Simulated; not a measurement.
# The cost of calculations on CH3F2GeSn

CH3F2GeSn has 8 atoms, and is taken here with a charge of +1 and with spin multiplicity 1. A run at the r²SCAN-D4/def2-SVP level (115 basis functions) needed 3.3 s, on 2 threads of an Arm Neoverse V2. Every run below took under ten seconds.

Neighbour distances: Sn–F 2.03 to 2.30 Å, Ge–F 2.19 Å, Ge–C 1.99 Å, C–H 1.10 Å. Single points, run with an electronic-structure code. Each run used 2 threads of an Arm Neoverse V2.

| Method | Basis | Energy (hartree) | HOMO–LUMO gap (eV) | Wall time | Notes |
| --- | --- | --- | --- | --- | --- |
| r²SCAN-D4 | def2-SVP (115 functions) | −2530.22197 | 2.86 | 3.3 s | no search from other starts; core potential |
| HF | STO-3G (63 functions) | −8250.07827 | – | 0.74 s |  |

No ratio is drawn from the two times, since the runs differ in settings.

The r²SCAN-D4/def2-SVP run was launched with `dft run input.yaml --threads 2 --pin off --max-ram 4350MiB --events-out events.jsonl --progress --plain --runs-dir runs`.

Each time is the wall time of a single run on a host shared with other jobs, which makes it rough. The times of the program are those of a development build of December 2026. Unless noted, its times include a search for a lower state from other starts. Results belong to these settings; their convergence is not shown here.
